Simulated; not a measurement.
# What PBE and HSE06 cost for In15H2O24

The system is a supercell of composition In15H2O24 with a charge of −1 per cell. A run at the HSE06 level (41 atoms, 1×1×1 shifted k mesh) finished in 60 s, on 8 threads of an AMD EPYC 7R43 (Zen 3), building on an earlier run. Every run below took under five minutes.

Cell: 41 atoms, edges of 8.910 Å, angles of 109.5°, 13.28 Å³ per atom. Single points with forces, computed with an electronic-structure code. Settings: a 1×1×1 shifted k mesh; no spin polarisation. Each run used 8 threads of an AMD EPYC 7R43 (Zen 3).
- PBE (plane waves to 550 eV with PAW (an earlier set)): 8.6 s; gap 3.41 eV, largest force 0.011 eV/Å
- r²SCAN (plane waves to 500 eV with PAW (an earlier set)): 10 s; gap 3.90 eV, largest force 0.408 eV/Å
- HSE06 (plane waves to 420 eV with PAW (an earlier set); started from an earlier run; also populations and analysis of states): 60 s; gap 4.91 eV, largest force 0.607 eV/Å

No ratio to PBE is drawn for r²SCAN or HSE06, since the runs differ in settings.

The HSE06 run was launched with `dft run input.yaml --threads 8 --pin off --max-ram 18841MiB --backend cpu --events-out ev --progress --plain --runs-dir out`.

Times are wall-clock times, each measured once on a host shared with other jobs, which makes it rough. The times of the program are those of a development build of December 2026. Gaps lie between the cell's highest filled and lowest empty level on the k mesh. The 1×1×1 mesh is coarse, and a denser one would cost more. The results hold for the settings shown, and need not be converged.
